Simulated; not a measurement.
# The cost of calculations on CHAgN

CHAgN has 4 atoms, and is taken here with a charge of +1 and with spin multiplicity 1. A run at the CCSD(T)/def2-TZVPPD level (147 basis functions) finished in 16 s, on 2 threads of an AMD EPYC 9R45 (Zen 5). Every run below took under a minute.

Neighbour distances: Ag–N 2.14 Å, C–N 1.14 Å, C–H 1.08 Å. Single points, run with an electronic-structure code. Settings: core potential. Hardware for each run: 2 threads of an AMD EPYC 9R45 (Zen 5).

| Method | Basis | Energy (hartree) | Correlation energy (hartree) | Wall time | Notes |
| --- | --- | --- | --- | --- | --- |
| BLYP-D4 | def2-TZVPPD (147 functions) | −240.16011 | – | 0.85 s |  |
| PBE-D4 | def2-TZVPPD (147 functions) | −240.10548 | – | 0.70 s |  |
| B97M-V | def2-TZVPPD (147 functions) | −240.18897 | – | 2.8 s |  |
| r²SCAN-D4 | def2-TZVPPD (147 functions) | −240.19946 | – | 1.3 s |  |
| B3LYP-D4 | def2-TZVPPD (147 functions) | −240.26694 | – | 1.0 s |  |
| HSE06-D4 | def2-TZVPPD (147 functions) | −240.08790 | – | 0.95 s |  |
| ωB97M-V | def2-TZVPPD (147 functions) | −240.12300 | – | 2.9 s |  |
| B2PLYP | def2-TZVPPD (147 functions) | −240.06061 | – | 1.7 s | 2 frozen orbitals |
| MP2 | def2-QZVPPD (247 functions) | −239.92042 | −1.07673 | 3.1 s | 2 frozen orbitals |
| CCSD(T) | def2-TZVPPD (147 functions) | −239.82512 | −0.98658 | 16 s | 2 frozen orbitals |

With matching settings and hardware, ωB97M-V/def2-TZVPPD took about as long as B97M-V/def2-TZVPPD, B2PLYP/def2-TZVPPD about 0.60 times as long and CCSD(T)/def2-TZVPPD about 5.7 times as long. A ratio under one can come from fewer iterations or a quieter host. No ratio to B97M-V/def2-TZVPPD is drawn for HSE06-D4/def2-TZVPPD or MP2/def2-QZVPPD, because of different settings or a very short run.

The CCSD(T)/def2-TZVPPD run was launched with `dft run in.yaml --threads 2 --pin off --events-out ev --progress --plain --max-ram 5222MiB`.

Times are wall-clock times, each measured once on a shared host, where other jobs can slow it. The program was a development build of December 2026, and later builds may differ in speed. Unless noted, its times include a search for a lower state from other starts. The results hold for the settings shown, and need not be converged.
